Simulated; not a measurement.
# How long does HSE06 take for In9Sb9?

The system is a slab of composition In9Sb9. A run at the HSE06 level (18 atoms, 4×4×1 k mesh) finished in 25 min, on 4 threads of an Arm Neoverse V2.

Cell: 18 atoms, edges of 4.692, 6.635 and 32.767 Å, angles of 90°. Single points, computed with an electronic-structure code. Settings: plane waves to 420 eV with PAW (an earlier set); no spin polarisation. Each one ran with 4 threads of an Arm Neoverse V2.
- PBE (10×6×1 mesh; also forces): 2.5 min; gap 0.20 eV, largest force 0.009 eV/Å
- HSE06 (4×4×1 mesh): 25 min; gap 0.66 eV

No cost ratio is given, since the runs differ in settings.

Another structure of this composition, at the start: 18 atoms, edges of 4.612, 6.522 and 32.448 Å, angles of 90°. Relaxation of the atoms, computed with an electronic-structure code. Further output: fields on a grid. Settings: plane waves to 500 eV with PAW (an earlier set); an 8×6×1 k mesh; no spin polarisation. r²SCAN+rVV10 took 6.3 min on 4 threads of an AMD EPYC 9R45 (Zen 5). Result: gap 0.62 eV.

The HSE06 run was launched with `dft run input.yaml --threads 4 --pin off --max-ram 10240MiB --backend cpu --events-out ev --progress --plain --runs-dir out`.

Times are wall-clock times, each measured once on a shared host, where other jobs can slow it. The program was a development build of December 2026, and later builds may differ in speed. Gaps lie between the cell's highest filled and lowest empty level on the k mesh. Results belong to these settings; their convergence is not shown here.
